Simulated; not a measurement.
# C4H5F4N: results and run times by method

C4H5F4N (SMILES CN=CC(F)(F)C(F)F) has 14 atoms, and is taken here as neutral and with spin multiplicity 1. A run at the r²SCAN-D4/def2-SVP level (151 basis functions) needed 3.9 s, on 2 threads of an Arm Neoverse V2.

Neighbour distances: C–F 1.34 to 1.36 Å, C–N 1.25 to 1.42 Å, C–C 1.51 to 1.55 Å, C–H 1.09 to 1.10 Å. Single points, run with an electronic-structure code. Each one ran with 2 threads of an Arm Neoverse V2.
- r²SCAN-D4 (def2-SVP, 151 functions; no search from other starts): 3.9 s; energy −608.77319 hartree
- HF (STO-3G, 50 functions): 0.34 s; energy −598.37728 hartree

No ratio is drawn from the two times, since the runs differ in settings.

The r²SCAN-D4/def2-SVP run was launched with `dft run input.yaml --threads 2 --pin off --max-ram 5220MiB --events-out events.jsonl --progress --plain --runs-dir runs`.

Each time is the wall time of a single run on a host shared with other jobs, which makes it rough. The times of the program are those of a development build of December 2026. Unless noted, its times include a search for a lower state from other starts. Results belong to these settings; their convergence is not shown here.
